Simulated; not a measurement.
# Al14SnN16 at 4 levels of theory: results, times and hardware

The system is a supercell of composition Al14SnN16 with a charge of −2 per cell. A run at the HSE06 level (31 atoms, 1×1×1 shifted k mesh) took 11 s, on 8 threads of an Arm Neoverse V2.

Cell: 31 atoms, edges of 6.260, 6.260 and 10.035 Å, angles of 90°, 90° and 120°, 10.98 Å³ per atom. Single points with forces, run with an electronic-structure code. Settings: no spin polarisation. Each run used 8 threads of an Arm Neoverse V2.

| Method | Basis | k mesh | Gap (eV) | Largest force (eV/Å) | Wall time |
| --- | --- | --- | --- | --- | --- |
| LDA | PAW (an earlier set), 420 eV | 1×1×1 shifted | 2.89 | 0.260 | 1.2 s |
| PBE | PAW (an earlier set), 420 eV | 2×2×2 shifted | 2.75 | 0.499 | 2.5 s |
| r²SCAN | PAW (an earlier set), 500 eV | 1×1×1 shifted | 3.45 | 0.298 | 2.3 s |
| HSE06 | PAW (an earlier set), 420 eV | 1×1×1 shifted | 4.36 | 0.488 | 11 s |

With matching settings and hardware, HSE06 took about 9.4 times as long as LDA. No ratio to LDA is drawn for r²SCAN, since the runs differ in settings. From LDA to HSE06 the gap goes from 2.89 to 4.36 eV. At one k point in this cell, the results of HSE06 may be off.

The HSE06 run was launched with `dft run input.yaml --threads 8 --pin off --max-ram 18841MiB --backend cpu --events-out ev --progress --plain --runs-dir out`.

Each time is the wall time of a single run on a host shared with other jobs, which makes it rough. The program was a development build of December 2026, and later builds may differ in speed. Gaps lie between the cell's highest filled and lowest empty level on the k mesh. The 1×1×1 mesh is coarse, and a denser one would cost more. The results hold for the settings shown, and need not be converged.
